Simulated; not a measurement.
The cost of calculations on MoH

MoH has 2 atoms, and is taken here as neutral and with spin multiplicity 4, which need not be its ground state. A run at the CCSDT(Q)/def2-TZVPP level (70 basis functions) needed 2.4 min, on 1 thread of an Arm Neoverse V2. Every run below took under five minutes.

Neighbour distances: Mo–H 1.70 Å. Single points, computed with an electronic-structure code. Settings: core potential.

Method    Basis                       Energy (hartree)  Correlation energy (hartree)  Wall time  Hardware                                            Notes
PBE       def2-TZVPP (70 functions)   −68.67498         –                             21 s       1 thread, Arm Neoverse V2                           unrestricted
B97M-V    def2-TZVPP (70 functions)   −68.65974         –                             64 s       1 thread, Arm Neoverse V2                           unrestricted
r²SCAN    def2-TZVPP (70 functions)   −68.69640         –                             34 s       1 thread, Arm Neoverse V2                           unrestricted
HF        def2-TZVPP (70 functions)   −68.04964         –                             3.6 s      1 thread, Arm Neoverse V2                           unrestricted
B3LYP     def2-TZVPP (70 functions)   −68.68656         –                             12 s       1 thread, Arm Neoverse V2                           unrestricted
PBE0      def2-TZVPP (70 functions)   −68.64720         –                             9.5 s      1 thread, Arm Neoverse V2                           unrestricted
ωB97M-V   def2-TZVPP (70 functions)   −68.55888         –                             36 s       1 thread, Arm Neoverse V2                           unrestricted
B2PLYP    def2-TZVPP (70 functions)   −68.47568         –                             14 s       1 thread, Arm Neoverse V2                           4 frozen orbitals; unrestricted
B2PLYP    def2-QZVPP (111 functions)  −68.48084         –                             3.8 s      1 × NVIDIA H100 + 2 threads, AMD EPYC 7R13 (Zen 3)  4 frozen orbitals; unrestricted
RPA@PBE   def2-TZVPP (70 functions)   −68.29224         −0.26513                      20 s       1 thread, Arm Neoverse V2                           4 frozen orbitals; unrestricted
CCSD(T)   def2-TZVPP (70 functions)   −68.17461         −0.16663                      33 s       1 thread, Arm Neoverse V2                           4 frozen orbitals; restricted open-shell
CCSDT(Q)  def2-TZVPP (70 functions)   −68.17970         −0.17172                      2.4 min    1 thread, Arm Neoverse V2                           4 frozen orbitals; restricted open-shell

No ratio to PBE/def2-TZVPP is drawn for the higher levels, because of different hardware or settings or searches for a lower state. ⟨S²⟩ of the unrestricted determinant reaches 4.78, against 3.75 for a pure spin state. CCSDT(Q)/def2-TZVPP lies 5.09 millihartree below CCSD(T)/def2-TZVPP.

The CCSDT(Q)/def2-TZVPP run was launched with:
    dft run in.yaml --threads 1 --pin off --events-out ev --progress --plain --max-ram 2393MiB

Each time is the wall time of a single run on a shared host, where other jobs can slow it. Other jobs may have used the GPU too. The program was a development build of December 2026, and later builds may differ in speed. Unless noted, its times include a search for a lower state from other starts. Results belong to these settings; their convergence is not shown here.
